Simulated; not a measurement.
# Timings for C2H7BrSi: LDA, CCSD(T) and more

C2H7BrSi (SMILES [SiH3]CCBr) has 11 atoms, and is taken here as neutral and with spin multiplicity 1. A run at the CCSD(T)/def2-TZVPP level (250 basis functions) finished in 2.3 min, on 4 threads of an Arm Neoverse V2. Every run below took under five minutes.

Neighbour distances include: C–Br 1.96 Å, Si–C 1.89 Å, C–C 1.51 Å, Si–H 1.49 Å. Single points, run with an electronic-structure code. Each run used 4 threads of an Arm Neoverse V2.

| Method | Basis | Energy (hartree) | Correlation energy (hartree) | HOMO–LUMO gap (eV) | Dipole (D) | Wall time | Notes |
| --- | --- | --- | --- | --- | --- | --- | --- |
| LDA | def2-TZVPP (250 functions) | −2938.60995 | – | 5.29 | – | 1.1 s |  |
| revPBE-D4 | def2-TZVPP (250 functions) | −2943.82766 | – | 5.41 | – | 1.9 s |  |
| B97M-V | def2-TZVPP (250 functions) | −2943.57555 | – | 6.02 | – | 8.5 s |  |
| r²SCAN-D4 | def2-TZVPP (250 functions) | −2944.01841 | – | 5.92 | 1.69 | 4.4 s | also forces |
| BHLYP-D4 | def2-TZVPP (250 functions) | −2944.06039 | – | 9.71 | – | 2.9 s |  |
| HSE06-D4 | def2-TZVPP (250 functions) | −2943.58831 | – | 6.84 | – | 3.0 s |  |
| PBE0-D4 | def2-TZVPP (250 functions) | −2943.59637 | – | 7.62 | – | 2.9 s |  |
| PBE-QIDH | def2-TZVPP (250 functions) | −2943.18654 | – | – | – | 4.9 s | 16 frozen orbitals |
| MP2 | def2-TZVP (189 functions) | −2941.93600 | −0.73653 | – | – | 1.6 s | 16 frozen orbitals |
| RPA@PBE | def2-TZVPP (250 functions) | −2942.41744 | −1.26762 | – | – | 4.2 s | 16 frozen orbitals |
| CCSD(T) | def2-TZVPP (250 functions) | −2942.03660 | −0.83513 | – | – | 2.3 min | 16 frozen orbitals |

With matching settings and hardware, PBE-QIDH/def2-TZVPP took about 4.3 times as long as LDA/def2-TZVPP, RPA@PBE/def2-TZVPP about 3.7 times and CCSD(T)/def2-TZVPP about 120 times. No ratio to LDA/def2-TZVPP is drawn for r²SCAN-D4/def2-TZVPP or MP2/def2-TZVP, since the runs differ in settings.

The CCSD(T)/def2-TZVPP run was launched with `dft run in.yaml --threads 4 --pin off --events-out ev --progress --plain --max-ram 10444MiB`.

Times are wall-clock times, each measured once on a host shared with other jobs, which makes it rough. The program was a development build of December 2026, and later builds may differ in speed. Unless noted, its times include a search for a lower state from other starts. Results belong to these settings; their convergence is not shown here.
